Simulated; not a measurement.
# The cost of calculations on Rb2H3

Rb2H3 has 5 atoms, and is taken here with a charge of −1 and with spin multiplicity 1. A run at the CCSD(T)/def2-TZVPPD level (131 basis functions) took 19 s, on 4 threads of an Arm Neoverse V1, building on an earlier run.

Neighbour distances: Rb–Rb 4.15 Å, Rb–H 2.71 to 2.72 Å. No bond of normal length joins Rb2H, H and H, which come within 0.78 Å. Single points, computed with an electronic-structure code. Settings: no search from other starts. Each run used 4 threads of an Arm Neoverse V1.

| Method | Basis | Energy (hartree) | Correlation energy (hartree) | HOMO–LUMO gap (eV) | Wall time | Notes |
| --- | --- | --- | --- | --- | --- | --- |
| LDA | def2-TZVPD (93 functions) | −49.71146 | – | 0.16 | 0.55 s | core potential; started from an earlier run |
| PBE-D4 | def2-TZVPD (93 functions) | −49.94333 | – | 0.17 | 0.95 s | core potential; started from an earlier run |
| r²SCAN-D4 | def2-TZVPD (93 functions) | −49.96374 | – | 0.21 | 2.1 s | core potential; started from an earlier run |
| HF | STO-3G (47 functions) | −5816.47676 | – | 2.97 | 0.15 s |  |
| CAM-B3LYP-D4 | def2-TZVPD (93 functions) | −49.89530 | – | 1.52 | 1.2 s | core potential; started from an earlier run |
| PBE0-D3(BJ) | def2-mTZVPP (81 functions) | −49.92813 | – | – | 0.80 s | core potential |
| B2PLYP | def2-TZVPD (93 functions) | −49.75929 | – | – | 1.3 s | no frozen orbitals; core potential; started from an earlier run |
| MP2 | def2-TZVPD (93 functions) | −49.48074 | −0.20990 | – | 0.35 s | no frozen orbitals; core potential; started from an earlier run |
| RPA@PBE | def2-TZVPD (93 functions) | −49.66297 | −0.40639 | – | 1.8 s | no frozen orbitals; core potential; started from an earlier run |
| CCSD(T) | def2-TZVPPD (131 functions) | −49.59458 | −0.32298 | – | 19 s | no frozen orbitals; core potential; started from an earlier run |

No ratio to PBE-D4/def2-TZVPD is drawn for the higher levels, because of different settings or a start from an earlier run. The highest filled level lies above zero in at least one run, where the extra charge is then held only by the finite basis.

The CCSD(T)/def2-TZVPPD run was launched with `dft run in.yaml --threads 4 --pin off --events-out ev --progress --plain --max-ram 3916MiB`.

Each time is the wall time of a single run on a host shared with other jobs, which makes it rough. The program was a development build of December 2026, and later builds may differ in speed. The results hold for the settings shown, and need not be converged.
